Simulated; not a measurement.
# The cost of calculations on C4H5ClN2O

C4H5ClN2O (SMILES COn1ccc(Cl)n1) has 13 atoms, and is taken here as neutral and with spin multiplicity 1. A run at the r²SCAN-D4/def2-SVP level (141 basis functions) finished in 5.4 s, on 2 threads of an Intel Xeon at 2.5 GHz (Skylake/Cascade Lake).

Neighbour distances include: C–Cl 1.70 Å, N–O 1.37 Å, C–O 1.41 Å, N–N 1.31 Å. Single points, run with an electronic-structure code. Each one ran with 2 threads of an Intel Xeon at 2.5 GHz (Skylake/Cascade Lake).
- r²SCAN-D4 (def2-SVP, 141 functions; no search from other starts): 5.4 s; energy −799.65754 hartree, HOMO–LUMO gap 5.28 eV
- HF (STO-3G, 49 functions): 0.94 s; energy −788.35021 hartree

No cost ratio is given, since the runs differ in settings.

The r²SCAN-D4/def2-SVP run was launched with `dft run input.yaml --threads 2 --pin off --max-ram 5220MiB --events-out events.jsonl --progress --plain --runs-dir runs`.

Times are wall-clock times, each measured once on a shared host, where other jobs can slow it. The program was a development build of December 2026, and later builds may differ in speed. Unless noted, its times include a search for a lower state from other starts. The results hold for the settings shown, and need not be converged.
